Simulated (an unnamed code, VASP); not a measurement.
# VO2: results and run times by method

The system is a crystal of composition VO2. A run at the HSE06 level (3 atoms, 6×6×3 k mesh) finished in 2.1 h in VASP, with 1 MPI rank on an Intel Xeon (Emerald Rapids).

Cell: 3 atoms, space group C2/m, edges of 2.943, 2.943 and 5.048 Å, angles of 105.2°, 105.2° and 62.8°, 12.34 Å³ per atom. Single points with forces, stress and populations, run with VASP 6.6.1. Settings: spin-polarised.

| Method | Basis | k mesh | Gap (eV) | Pressure (GPa) | Largest force (eV/Å) | Net moment (μB) | Wall time | Hardware |
| --- | --- | --- | --- | --- | --- | --- | --- | --- |
| PBE | PAW (O, V_sv), 520 eV | 6×6×4 | none | −6.6 | 0.472 | 1.00 | 96 s | 1 MPI rank, Intel Xeon Platinum 8488C (Sapphire Rapids) |
| r²SCAN | PAW (O, V_sv), 660 eV | 1×1×1 | – | −9.9 | 6.906 | 1.00 | 22 s | 1 MPI rank, Intel Xeon Platinum 8488C (Sapphire Rapids) |
| HSE06 | PAW (O, V_sv), 520 eV | 6×6×3 | 2.06 | −12.2 | 1.083 | 1.00 | 2.1 h | 1 MPI rank, Intel Xeon (Emerald Rapids) |
| PBE0 | PAW (O, V_sv), 520 eV | 5×5×3 | 2.79 | −12.3 | 1.090 | 1.00 | 16 min | 4 MPI ranks, Intel Xeon Platinum 8488C (Sapphire Rapids) |

No ratio to PBE is drawn for r²SCAN, HSE06 or PBE0, since the runs differ in hardware or settings. The times of r²SCAN, HSE06 and PBE0 include a first step with PBE, which took 9.9 s, 33 s and 9.6 s.

The cell is the same as above. Single points with forces, stress and bands on a path, run with the unnamed code. Settings: spin-polarised. Each run used 2 threads of an Intel Xeon at 2.5 GHz (Skylake/Cascade Lake).

| Method | Basis | k mesh | Gap (eV) | Pressure (GPa) | Largest force (eV/Å) | Net moment (μB) | Notes |
| --- | --- | --- | --- | --- | --- | --- | --- |
| PBEsol | PAW, 420 eV | 10×10×6 | none | −13.1 | 0.799 | 1.00 | also fields on a grid and band characters |
| r²SCAN | PAW, 500 eV | 10×10×6 | – | −11.1 | 0.847 | 1.00 | also band characters |
| PBEsol0 | PAW, 420 eV | 5×5×3 | 2.67 | −17.3 | 1.416 | 1.00 | also fields on a grid |

No ratio to PBEsol is drawn for r²SCAN or PBEsol0, since the runs differ in settings. The forces show that the atoms are well away from equilibrium.

Each step of the HSE06 run was launched with `mpirun -np 1 vasp_std > vasp.out`.

Each time is the wall time of a single run on a host shared with other jobs, which makes it rough. The unnamed code was a development build of December 2026. Gaps are read on the k mesh, which can miss the band edges. The 1×1×1 mesh is coarse, and a denser one would cost more. Some runs may not have reached the lowest state. Results belong to these settings; their convergence is not shown here.
